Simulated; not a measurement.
# C2H5O: results and run times by method

C2H5O has 8 atoms, and is taken here with a charge of −1 and with spin multiplicity 1. A run at the CCSD(T)/def2-TZVPPD level (199 basis functions) took 19 s, on 2 threads of an Intel Xeon 6975P-C (Granite Rapids).

Neighbour distances: C–C 1.23 Å, O–H 0.96 to 1.02 Å, C–H 1.07 Å, H–H 0.76 Å. No bond of normal length joins C2H, H2O and H2, which come within 1.80 Å. Single points, run with an electronic-structure code. Settings: def2-TZVPPD (199 functions). Each run used 2 threads of an Intel Xeon 6975P-C (Granite Rapids).

| Method | Energy (hartree) | Correlation energy (hartree) | HOMO–LUMO gap (eV) | Wall time | Notes |
| --- | --- | --- | --- | --- | --- |
| PBE-D4 | −154.23112 | – | – | 1.1 s |  |
| r²SCAN-D4 | −154.32618 | – | – | 1.5 s |  |
| B3LYP-D4 | −154.43868 | – | – | 1.3 s |  |
| PBE0-D4 | −154.23157 | – | 6.13 | 1.4 s |  |
| ωB97M-V | −154.34862 | – | – | 3.6 s |  |
| CCSD(T) | −154.12140 | −0.66861 | – | 19 s | 3 frozen orbitals |

At the same numerical settings on the same kind of machine, r²SCAN-D4 took about 1.4 times as long as PBE-D4, ωB97M-V about 3.4 times and CCSD(T) about 18 times.

The CCSD(T) run was launched with `dft run in.yaml --threads 2 --pin off --events-out ev --progress --plain --max-ram 4352MiB`.

Each time is the wall time of a single run on a host shared with other jobs, which makes it rough. The program was a development build of December 2026, and later builds may differ in speed. Unless noted, its times include a search for a lower state from other starts. The results hold for the settings shown, and need not be converged.
